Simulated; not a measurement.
# C5H10OSi at 3 levels of theory: results, times and hardware

C5H10OSi (SMILES C#CC[SiH](C)OC) has 17 atoms, and is taken here as neutral and with spin multiplicity 1. A run at the CCSD(T)/def2-SVP level (152 basis functions) needed 1.7 min, on 2 threads of an Intel Xeon at 2.5 GHz (Skylake/Cascade Lake). Every run below took under five minutes.

Neighbour distances include: Si–O 1.67 Å, Si–C 1.86 to 1.91 Å, C–O 1.41 Å, C–C 1.21 to 1.45 Å. Single points, computed with an electronic-structure code. Each one ran with 2 threads of an Intel Xeon at 2.5 GHz (Skylake/Cascade Lake).
- MP2 (def2-TZVPP, 368 functions; 11 frozen orbitals): 41 s; energy −560.25095 hartree, correlation energy −1.18487 hartree
- CCSD(T) (def2-SVP, 152 functions; 11 frozen orbitals): 1.7 min; energy −559.71171 hartree, correlation energy −1.06267 hartree

No cost ratio is given, since the runs differ in settings.

Another geometry was used too. Neighbour distances include: Si–O 1.63 Å, Si–C 1.90 Å, C–O 1.40 Å, C–C 1.20 to 1.44 Å. Single point, run with an electronic-structure code. Settings: def2-SVP (152 functions); no search from other starts. r²SCAN-D4 took 5.1 s on 2 threads of an Intel Xeon at 2.5 GHz (Skylake/Cascade Lake). Result: energy −560.75671 hartree, HOMO–LUMO gap 6.95 eV.

The CCSD(T)/def2-SVP run was launched with `dft run input.yaml --threads 2 --pin off --max-ram 5220MiB --events-out events.jsonl --progress --plain --runs-dir runs`.

Times are wall-clock times, each measured once on a host shared with other jobs, which makes it rough. The times of the program are those of a development build of December 2026. Unless noted, its times include a search for a lower state from other starts. The results hold for the settings shown, and need not be converged.
